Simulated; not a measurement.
# C5H6OS at 2 levels of theory: results, times and hardware

C5H6OS (SMILES CCC(=O)C#CS) has 13 atoms, and is taken here as neutral and with spin multiplicity 1. A run at the r²SCAN-D4/def2-SVP level (132 basis functions) took 3.0 s, on 2 threads of an Arm Neoverse V2.

Neighbour distances include: C–S 1.68 Å, C–O 1.21 Å, C–C 1.21 to 1.52 Å, S–H 1.34 Å. Single points, computed with an electronic-structure code. Hardware for each run: 2 threads of an Arm Neoverse V2.
- r²SCAN-D4 (def2-SVP, 132 functions; no search from other starts): 3.0 s; energy −666.98059 hartree, HOMO–LUMO gap 4.07 eV
- HF (STO-3G, 45 functions): 0.24 s; energy −657.43938 hartree

No cost ratio is given, since the runs differ in settings.

The r²SCAN-D4/def2-SVP run was launched with `dft run input.yaml --threads 2 --pin off --max-ram 5220MiB --events-out events.jsonl --progress --plain --runs-dir runs`.

Times are wall-clock times, each measured once on a host shared with other jobs, which makes it rough. The program was a development build of December 2026, and later builds may differ in speed. Unless noted, its times include a search for a lower state from other starts. The results hold for the settings shown, and need not be converged.
